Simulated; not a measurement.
# What PBE and CCSDT(Q) cost for TaS

TaS has 2 atoms, and is taken here as neutral and with spin multiplicity 2. A run at the CCSDT(Q)/def2-TZVPP level (98 basis functions) needed 46 s, on one NVIDIA H100 GPU and 2 threads of an AMD EPYC 7R13 (Zen 3). Every run below took under a minute.

Neighbour distances: Ta–S 2.11 Å. Single points, computed with an electronic-structure code. Settings: def2-TZVPP (98 functions); core potential.

| Method | Energy (hartree) | Correlation energy (hartree) | Wall time | Hardware | Notes |
| --- | --- | --- | --- | --- | --- |
| PBE | −455.01911 | – | 30 s | 1 × NVIDIA H100 + 2 threads, AMD EPYC 7R13 (Zen 3) | unrestricted |
| r²SCAN | −455.15691 | – | 27 s | 1 × NVIDIA H100 + 2 threads, AMD EPYC 7R13 (Zen 3) | unrestricted |
| HF | −453.89324 | – | 14 s | 1 thread, AMD EPYC 7R13 (Zen 3) | unrestricted |
| B3LYP | −455.19359 | – | 9.5 s | 1 × NVIDIA H100 + 2 threads, AMD EPYC 7R13 (Zen 3) | unrestricted |
| PBE0 | −455.00110 | – | 16 s | 1 × NVIDIA H100 + 2 threads, AMD EPYC 7R13 (Zen 3) | unrestricted |
| ωB97M-V | −455.04302 | – | 31 s | 1 × NVIDIA H100 + 2 threads, AMD EPYC 7R13 (Zen 3) | unrestricted |
| B2PLYP | −454.84938 | – | 16 s | 1 × NVIDIA H100 + 2 threads, AMD EPYC 7R13 (Zen 3) | 9 frozen orbitals; unrestricted |
| RPA@PBE | −454.35874 | −0.50321 | 36 s | 1 × NVIDIA H100 + 2 threads, AMD EPYC 7R13 (Zen 3) | 9 frozen orbitals; unrestricted |
| CCSD(T) | −454.22084 | −0.33911 | 25 s | 1 × NVIDIA H100 + 2 threads, AMD EPYC 7R13 (Zen 3) | 9 frozen orbitals; restricted open-shell |
| CCSDT(Q) | −454.22246 | −0.34073 | 46 s | 1 × NVIDIA H100 + 2 threads, AMD EPYC 7R13 (Zen 3) | 9 frozen orbitals; restricted open-shell |

No ratio to PBE is drawn for the higher levels, because of different settings or searches for a lower state. ⟨S²⟩ of the unrestricted determinant reaches 1.42, against 0.75 for a pure spin state. CCSDT(Q) lies 1.62 millihartree below CCSD(T).

The CCSDT(Q) run was launched with `dft run in.yaml --threads 2 --pin off --events-out ev --progress --plain --max-ram 24576MiB --backend cuda --devices 0, --max-vram 18GiB`.

Each time is the wall time of a single run on a host shared with other jobs, which makes it rough. Other jobs may have used the GPU too. The times of the program are those of a development build of December 2026. Unless noted, its times include a search for a lower state from other starts. Results belong to these settings; their convergence is not shown here.
